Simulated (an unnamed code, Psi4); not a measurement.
# What PBE and CCSD(T) cost for C2H3BeN

C2H3BeN has 7 atoms, and is taken here with a charge of −1 and with spin multiplicity 2. A run at the CCSD(T)/def2-TZVPD level (160 basis functions) needed 76 s in the unnamed code, on 4 threads of an Arm Neoverse V1, building on an earlier run.

Neighbour distances: C–N 1.16 Å, Be–C 1.66 to 1.67 Å, C–H 1.10 Å. Single points, computed with the unnamed code. Settings: def2-TZVPD (160 functions); unrestricted; no search from other starts; started from an earlier run. Hardware for each run: 4 threads of an Arm Neoverse V1.

| Method | Energy (hartree) | Correlation energy (hartree) | Wall time | Notes |
| --- | --- | --- | --- | --- |
| PBE-D4 | −147.36448 | – | 7.0 s |  |
| r²SCAN-D4 | −147.47389 | – | 12 s |  |
| PBE0-D4 | −147.37336 | – | 8.5 s |  |
| CCSD(T) | −147.24392 | −0.63890 | 76 s | 3 frozen orbitals |

No ratio to PBE-D4 is drawn for r²SCAN-D4, PBE0-D4 or CCSD(T), because of different settings or a start from an earlier run. The highest filled level lies above zero in at least one run, where the extra charge is then held only by the finite basis.

Another geometry was used too. Neighbour distances: C–N 1.15 Å, Be–C 1.69 to 1.71 Å, C–H 1.09 Å. Single points, run with Psi4 1.11. Settings: unrestricted; density fitting.

| Method | Basis | Energy (hartree) | Correlation energy (hartree) | Notes |
| --- | --- | --- | --- | --- |
| B3PW91 | cc-pVTZ-F12 (266 functions) | −147.52252 | – |  |
| MP2 | aug-cc-pVDZ-DK (119 functions) | −147.12525 | −0.47602 | 4 frozen orbitals; DKH2; density fitting for correlation |

The highest filled level lies above zero in at least one run, where the extra charge is then held only by the finite basis.

The CCSD(T)/def2-TZVPD run was launched with `dft run in.yaml --threads 4 --pin off --events-out ev --progress --plain --max-ram 3916MiB`.

Each time is the wall time of a single run on a host shared with other jobs, which makes it rough. The times of the unnamed code are those of a development build of December 2026. The results hold for the settings shown, and need not be converged.
